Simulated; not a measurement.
# How long does r²SCAN take for BPH3F3?

BPH3F3 (SMILES FBF.FP) has 8 atoms, and is taken here as neutral and with spin multiplicity 1. A run at the r²SCAN-D4/def2-SVP level (89 basis functions) finished in 3.0 s, on 2 threads of an AMD EPYC (Zen 3). Every run below took under ten seconds.

Neighbour distances: P–F 1.65 Å, B–F 1.31 Å, P–H 1.40 Å, B–H 1.17 Å. No bond of normal length joins BHF2 and PH2F, which come within 2.49 Å. Single points, computed with an electronic-structure code. Hardware for each run: 2 threads of an AMD EPYC (Zen 3).

| Method | Basis | Energy (hartree) | Wall time | Notes |
| --- | --- | --- | --- | --- |
| r²SCAN-D4 | def2-SVP (89 functions) | −667.11095 | 3.0 s | no search from other starts |
| HF | STO-3G (32 functions) | −657.22615 | 0.60 s |  |

No ratio is drawn from the two times, since the runs differ in settings.

The r²SCAN-D4/def2-SVP run was launched with `dft run input.yaml --threads 2 --pin off --max-ram 4350MiB --events-out events.jsonl --progress --plain --runs-dir runs`.

Times are wall-clock times, each measured once on a shared host, where other jobs can slow it. The times of the program are those of a development build of December 2026. Unless noted, its times include a search for a lower state from other starts. The results hold for the settings shown, and need not be converged.
